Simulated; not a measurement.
# Timings for Be4B: PBE, r²SCAN and more

The system is a crystal of composition Be4B. A relaxation of cell and atoms at the r²SCAN level (10 atoms, 10×10×6 k mesh) finished in 41 s, on 2 threads of an Arm Neoverse V1. Every run below took under a minute.

Starting cell: 10 atoms, space group P4/nmm, edges of 3.345, 3.345 and 7.017 Å, angles of 90°, 7.85 Å³ per atom. Relaxations of cell and atoms, run with an electronic-structure code. Settings: a 10×10×6 k mesh; no spin polarisation. Hardware for each run: 2 threads of an Arm Neoverse V1.
- LDA (plane waves to 420 eV with PAW): 24 s; relaxed volume 7.52 Å³/atom, no gap
- PBE-D3(BJ) (plane waves to 420 eV with PAW): 27 s; relaxed volume 7.48 Å³/atom, no gap
- r²SCAN (plane waves to 500 eV with PAW): 41 s; relaxed volume 7.85 Å³/atom, no gap

No ratio to PBE-D3(BJ) is drawn for r²SCAN, since the runs differ in settings.

The r²SCAN run was launched with `dft run input.yaml --threads 2 --pin off --max-ram 5120MiB --backend cpu --events-out ev --progress --plain --runs-dir out`.

Times are wall-clock times, each measured once on a host shared with other jobs, which makes it rough. The program was a development build of December 2026, and later builds may differ in speed. The results hold for the settings shown, and need not be converged.
